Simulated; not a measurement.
NaY32N32: results and run times by method

The system is a supercell of composition NaY32N32 with a charge of +1 per cell. A run at the HSE06 level (65 atoms, 1×1×1 shifted k mesh) took 24 s, on one NVIDIA GB300 GPU and 8 threads of an Arm Neoverse V2.

Cell: 65 atoms, edges of 9.713 Å, angles of 90°, 14.10 Å³ per atom. Single point with forces, populations and analysis of states, run with an electronic-structure code. Settings: plane waves to 420 eV with PAW; a 1×1×1 shifted k mesh; no spin polarisation; symmetry off. HSE06 took 24 s on one NVIDIA GB300 GPU and 8 threads of an Arm Neoverse V2. Result: gap 2.63 eV, largest force 0.092 eV/Å.

Starting cell: 65 atoms, edges of 9.713 Å, angles of 90°, 14.10 Å³ per atom. Its atoms' positions may differ from those above. Relaxation of the atoms, run with an electronic-structure code. Further output: populations. Settings: plane waves to 420 eV with PAW; a 1×1×1 shifted k mesh; no spin polarisation; symmetry off. PBEsol took 16 s on one NVIDIA GB300 GPU and 8 threads of an Arm Neoverse V2. Result: gap 1.57 eV.

The HSE06 run was launched with:
    dft run in.yaml --threads 8 --pin off --max-ram 118750MiB --runs-dir r --events-out ev --progress --plain --backend cuda --devices 0,

Times are wall-clock times, each measured once on a shared host, where other jobs can slow it. Other jobs may have used the GPU too. The program was a development build of December 2026, and later builds may differ in speed. Gaps lie between the cell's highest filled and lowest empty level on the k mesh. The results hold for the settings shown, and need not be converged.
